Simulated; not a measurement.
Li63HfO32: results and run times by method

The system is a supercell of composition Li63HfO32. A run at the HSE06 level (96 atoms, 1×1×1 shifted k mesh) finished in 26 s, on one NVIDIA GB200 GPU and 8 threads of an Arm Neoverse V2. Every run below took under a minute.

Cell: 96 atoms, edges of 9.160 Å, angles of 90°, 8.01 Å³ per atom. Single point with forces, populations and analysis of states, run with an electronic-structure code. Settings: plane waves to 420 eV with PAW; a 1×1×1 shifted k mesh; spin-polarised; symmetry off; total moment held. HSE06 took 26 s on one NVIDIA GB200 GPU and 8 threads of an Arm Neoverse V2. Result: gap 1.97 eV, largest force 0.238 eV/Å, net moment 1.00 μB.

Starting cell: 96 atoms, edges of 9.160 Å, angles of 90°, 8.01 Å³ per atom. Its atoms' positions may differ from those above. Relaxation of the atoms, run with an electronic-structure code. Further output: populations. Settings: plane waves to 420 eV with PAW; a 1×1×1 shifted k mesh; spin-polarised; symmetry off. PBEsol took 7.3 s on one NVIDIA GB200 GPU and 8 threads of an Arm Neoverse V2. Result: gap 0.52 eV, net moment 3.00 μB.

The HSE06 run was launched with:
    dft run in.yaml --threads 8 --pin off --max-ram 118750MiB --runs-dir r --events-out ev --progress --plain --backend cuda --devices 0, --max-vram 170GiB

Times are wall-clock times, each measured once on a shared host, where other jobs can slow it. Other jobs may have used the GPU too. The program was a development build of December 2026, and later builds may differ in speed. With spin, its times can include a search for a lower state. Gaps lie between the cell's highest filled and lowest empty level on the k mesh. The results hold for the settings shown, and need not be converged.
